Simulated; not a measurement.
# How long does CCSD(T) take for C3H2Li?

C3H2Li (SMILES [Li][c]1c[cH+]1) has 6 atoms, and is taken here with a charge of +1 and with spin multiplicity 1. A run at the CCSD(T)/def2-TZVPP level (140 basis functions) took 7.2 s, on 1 thread of an Arm Neoverse V2.

Neighbour distances: C–C 1.33 to 1.39 Å, Li–C 2.06 Å, C–H 1.09 Å. Single points, computed with an electronic-structure code. Each one ran with 1 thread of an Arm Neoverse V2.
- PBE0 (def2-TZVPD, 146 functions; also forces): 3.0 s; energy −122.59769 hartree, HOMO–LUMO gap 7.24 eV
- CCSD(T) (def2-TZVPP, 140 functions; 3 frozen orbitals): 7.2 s; energy −122.48654 hartree, correlation energy −0.50270 hartree

No cost ratio is given, since the runs differ in settings.

Another geometry was used too. Neighbour distances: C–C 1.35 to 1.40 Å, Li–C 2.03 Å, C–H 1.07 Å. Single point, computed with an electronic-structure code. Settings: def2-SVP (61 functions); no search from other starts. r²SCAN-D4 took 1.4 s on 1 thread of an Arm Neoverse V2. Result: energy −122.55000 hartree.

The CCSD(T)/def2-TZVPP run was launched with `dft run input.yaml --threads 1 --pin off --max-ram 2610MiB --events-out events.jsonl --progress --plain --runs-dir runs`.

Times are wall-clock times, each measured once on a host shared with other jobs, which makes it rough. The program was a development build of December 2026, and later builds may differ in speed. Unless noted, its times include a search for a lower state from other starts. The results hold for the settings shown, and need not be converged.
